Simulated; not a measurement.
# Si4H6O at 2 levels of theory: results, times and hardware

Si4H6O (SMILES O1[SiH2][SiH]=[SiH][SiH2]1) has 11 atoms, and is taken here as neutral and with spin multiplicity 3, which need not be its ground state. A run at the PBE0/def2-SVPD level (167 basis functions) took 5.1 s, on 2 threads of an Intel Xeon 6975P-C (Granite Rapids). Every run below took under ten seconds.

Neighbour distances: Si–Si 2.15 to 2.34 Å, Si–O 1.68 Å, Si–H 1.49 Å. Single point, computed with an electronic-structure code. Settings: def2-SVPD (167 functions); unrestricted. PBE0 took 5.1 s on 2 threads of an Intel Xeon 6975P-C (Granite Rapids). Result: energy −1235.78901 hartree.

Another geometry was used too. Neighbour distances: Si–Si 2.25 to 2.31 Å, Si–O 1.64 Å, Si–H 1.47 to 1.48 Å. Single point, run with an electronic-structure code. Settings: def2-SVP (116 functions); unrestricted; no search from other starts. r²SCAN-D4 took 2.4 s on 2 threads of an Intel Xeon 6975P-C (Granite Rapids). Result: energy −1236.21352 hartree.

The PBE0/def2-SVPD run was launched with `dft run input.yaml --threads 2 --pin off --max-ram 4350MiB --events-out events.jsonl --progress --plain --runs-dir runs`.

Each time is the wall time of a single run on a host shared with other jobs, which makes it rough. The program was a development build of December 2026, and later builds may differ in speed. Unless noted, its times include a search for a lower state from other starts. Results belong to these settings; their convergence is not shown here.
